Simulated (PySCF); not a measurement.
# C3H7AlO: results and run times by method

C3H7AlO (SMILES C=C[O][AlH][CH3]) has 12 atoms, and is taken here as neutral and with spin multiplicity 1. An NMR calculation at the B3LYP/pcSseg-2 level (285 basis functions) took 36 s in PySCF, on 1 thread of an Arm Neoverse V2.

Neighbour distances include: Al–O 1.72 Å, Al–C 1.94 Å, C–O 1.34 Å, C–C 1.34 Å. NMR calculations, run with PySCF 2.14.0 (with in-house routines). Settings: pcSseg-2 (285 functions); density fitting.
- B97-D: 40 s on 1 thread of an Arm Neoverse V2; mean C shielding 100.4 ppm, mean H shielding 28.63 ppm, HOMO–LUMO gap 3.85 eV
- PBE: 52 s on 1 thread of an Arm Neoverse V2; mean C shielding 98.1 ppm, mean H shielding 28.33 ppm, HOMO–LUMO gap 3.79 eV
- B3LYP: 36 s on 1 thread of an Arm Neoverse V2; mean C shielding 96.8 ppm, mean H shielding 28.60 ppm, HOMO–LUMO gap 5.26 eV
- PBE0: 36 s on 1 thread of an Arm Neoverse V1; mean C shielding 101.4 ppm, mean H shielding 28.43 ppm, HOMO–LUMO gap 5.69 eV

With matching settings and hardware, B3LYP took about 0.70 times as long as PBE. A ratio under one can come from fewer iterations or a quieter host. No ratio to PBE is drawn for PBE0, since the runs differ in hardware.

Each time is the wall time of a single run on a host shared with other jobs, which makes it rough. The results hold for the settings shown, and need not be converged.
